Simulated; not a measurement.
# KBOICl: results and run times by method

KBOICl has 5 atoms, and is taken here as neutral and with spin multiplicity 1. A run at the CCSD(T)/def2-SVP level (96 basis functions) needed 27 s, on 1 thread of an Intel Xeon at 2.5 GHz (Skylake/Cascade Lake).

Neighbour distances include: K–I 3.31 Å, B–I 2.34 Å, K–O 2.16 Å, K–B 3.01 Å. Single points, computed with an electronic-structure code. Settings: def2-SVP (96 functions); core potential. Each one ran with 1 thread of an Intel Xeon at 2.5 GHz (Skylake/Cascade Lake).

| Method | Energy (hartree) | Correlation energy (hartree) | Wall time | Notes |
| --- | --- | --- | --- | --- |
| PBE-D3(BJ) | −1457.25785 | – | 5.1 s |  |
| SVWN5 | −1453.37660 | – | 2.3 s |  |
| B97M-V | −1457.49000 | – | 24 s |  |
| HF | −1454.74167 | – | 4.2 s |  |
| B3LYP | −1457.90975 | – | 9.3 s |  |
| LC-ωPBE | −1457.48470 | – | 6.9 s |  |
| ωB97M-V | −1457.70575 | – | 33 s |  |
| B2PLYP | −1457.08637 | – | 12 s | 16 frozen orbitals |
| MP2 | −1455.31223 | −0.57055 | 5.1 s | 16 frozen orbitals |
| RPA@PBE | −1455.56988 | −0.86538 | 11 s | 16 frozen orbitals |
| CCSD(T) | −1455.34959 | −0.60791 | 27 s | 16 frozen orbitals |

On like hardware and at like settings, B2PLYP took about 2.4 times as long as PBE-D3(BJ), MP2 about as long and RPA@PBE about 2.1 times. No ratio to PBE-D3(BJ) is drawn for CCSD(T), since the runs differ in settings. MP2 gives 94 % of the correlation energy of CCSD(T).

The CCSD(T) run was launched with `dft run run.yaml --threads 1 --pin off --max-ram 2610MiB --events-out events.jsonl --progress --plain --runs-dir runs`.

Each time is the wall time of a single run on a shared host, where other jobs can slow it. The program was a development build of December 2026, and later builds may differ in speed. Unless noted, its times include a search for a lower state from other starts. Results belong to these settings; their convergence is not shown here.
